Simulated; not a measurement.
SiNH3SF2 at 2 levels of theory: results, times and hardware

SiNH3SF2 (SMILES N[Si](F)(F)S) has 8 atoms, and is taken here as neutral and with spin multiplicity 3, which need not be its ground state. A run at the r²SCAN0-D3(BJ)/6-31G level (59 basis functions) took 4.1 s, on 4 threads of an Arm Neoverse V1. Every run below took under a minute.

Neighbour distances include: Si–S 2.10 Å, Si–F 1.59 Å, Si–N 1.68 Å, S–H 1.34 Å. Single point, computed with an electronic-structure code. Settings: 6-31G (59 functions); unrestricted; density fitting. r²SCAN0-D3(BJ) took 4.1 s on 4 threads of an Arm Neoverse V1. Result: energy −943.45710 hartree.

Another geometry was used too. Neighbour distances include: Si–S 2.31 Å, Si–F 1.59 to 1.81 Å, Si–N 1.58 Å, S–H 1.30 Å. The geometry need not be a minimum. Single point with forces, computed with an electronic-structure code. Settings: def2-TZVPP (219 functions); unrestricted. RPBE took 11 s on 4 threads of an Arm Neoverse V1. Result: energy −943.91773 hartree, dipole 2.87 D.

The r²SCAN0-D3(BJ)/6-31G run was launched with:
    dft run in.yaml --threads 4 --pin off --events-out ev --progress --plain --max-ram 10444MiB

Each time is the wall time of a single run on a shared host, where other jobs can slow it. The program was a development build of December 2026, and later builds may differ in speed. Unless noted, its times include a search for a lower state from other starts. The results hold for the settings shown, and need not be converged.
